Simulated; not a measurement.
Si2H5S: results and run times by method

Si2H5S (SMILES [SiH2]1[SiH2][SH+]1) has 8 atoms, and is taken here with a charge of +1 and with spin multiplicity 1. A run at the CCSD(T)/def2-TZVP level (141 basis functions) finished in 22 s, on 1 thread of an AMD EPYC (Zen 3).

Neighbour distances: Si–S 2.31 Å, Si–Si 2.27 Å, S–H 1.36 Å, Si–H 1.48 Å. Single points, run with an electronic-structure code. Each run used 1 thread of an AMD EPYC (Zen 3).

Method   Basis                       Energy (hartree)  Correlation energy (hartree)  HOMO–LUMO gap (eV)  Wall time  Notes
PBE0     def2-TZVPD (177 functions)  −979.56017        –                             7.10                9.6 s      also forces
CCSD(T)  def2-TZVP (141 functions)   −978.55312        −0.46287                      –                   22 s       15 frozen orbitals

No cost ratio is given, since the runs differ in settings.

Another geometry was used too. Neighbour distances: Si–S 2.37 Å, Si–Si 2.32 Å, S–H 1.33 Å, Si–H 1.46 Å. Single point, run with an electronic-structure code. Settings: def2-SVP (79 functions); no search from other starts. r²SCAN-D4 took 5.1 s on 1 thread of an AMD EPYC (Zen 3). Result: energy −979.51568 hartree.

The CCSD(T)/def2-TZVP run was launched with:
    dft run input.yaml --threads 1 --pin off --max-ram 2610MiB --events-out events.jsonl --progress --plain --runs-dir runs

Each time is the wall time of a single run on a host shared with other jobs, which makes it rough. The times of the program are those of a development build of December 2026. Unless noted, its times include a search for a lower state from other starts. The results hold for the settings shown, and need not be converged.
